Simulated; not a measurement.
What BHLYP and PBE0 cost for CH4BClO

CH4BClO has 8 atoms, and is taken here as neutral and with spin multiplicity 1. A run at the PBE0-D4/def2-SVPD level (122 basis functions) needed 7.1 s, on 1 thread of an Arm Neoverse N1. Every run below took under ten seconds.

Neighbour distances include: B–Cl 1.73 Å, C–O 1.51 Å, B–O 1.33 Å, B–C 1.51 Å. No bond of normal length joins CH2BClO and H2, which come within 3.28 Å. Single point with forces, computed with an electronic-structure code. Settings: def2-SVPD (122 functions). PBE0-D4 took 7.1 s on 1 thread of an Arm Neoverse N1. Result: energy −600.23570 hartree, dipole 1.47 D.

Another geometry was used too. Neighbour distances include: B–Cl 1.73 Å, C–O 1.50 Å, B–O 1.31 Å, B–C 1.50 Å. No bond of normal length joins CH2BClO and H2, which come within 4.27 Å. Single point with forces, run with an electronic-structure code. Settings: def2-SVPD (122 functions). BHLYP-D4 took 4.3 s on 1 thread of an Arm Neoverse V2. Result: energy −600.47190 hartree, dipole 1.62 D.

The PBE0-D4 run was launched with:
    dft run input.yaml --threads 1 --pin off --max-ram 2560MiB --backend cpu --events-out ev --progress --plain --runs-dir out

Each time is the wall time of a single run on a host shared with other jobs, which makes it rough. The times of the program are those of a development build of December 2026. Unless noted, its times include a search for a lower state from other starts. Results belong to these settings; their convergence is not shown here.
